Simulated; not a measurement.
# How long does B3LYP take for C24H8ClCrN16?

C24H8ClCrN16 has 50 atoms, and is taken here as neutral and with spin multiplicity 2. A run at the B3LYP-D4/def2-SVP level (649 basis functions) needed 17 s, on one NVIDIA H100 GPU and 2 threads of an AMD EPYC 7R13 (Zen 3), building on an earlier run. Every run below took under a minute.

Neighbour distances include: Cr–Cl 2.17 Å, Cr–N 1.97 to 1.99 Å, C–N 1.31 to 1.39 Å, C–C 1.41 to 1.46 Å. Single points, run with an electronic-structure code. Settings: def2-SVP (649 functions); unrestricted; no search from other starts; density fitting; started from an earlier run. Hardware for each run: one NVIDIA H100 GPU and 2 threads of an AMD EPYC 7R13 (Zen 3).

| Method | Energy (hartree) | Wall time |
| --- | --- | --- |
| PBE-D4 | −3296.32282 | 29 s |
| r²SCAN-D4 | −3297.67623 | 18 s |
| HF | −3285.92829 | 40 s |
| B3LYP-D4 | −3298.78498 | 17 s |
| PBE0-D4 | −3296.33990 | 14 s |
| r²SCANh-D4 | −3297.53590 | 31 s |

No ratio to PBE-D4 is drawn for the higher levels, because of a start from an earlier run. ⟨S²⟩ of the unrestricted determinant reaches 5.59, against 0.75 for a pure spin state.

The B3LYP-D4 run was launched with `dft run in.yaml --threads 2 --pin off --events-out ev --progress --plain --max-ram 22528MiB --backend cuda --devices 0, --max-vram 18GiB`.

Times are wall-clock times, each measured once on a shared host, where other jobs can slow it. Other jobs may have used the GPU too. The times of the program are those of a development build of December 2026. Results belong to these settings; their convergence is not shown here.
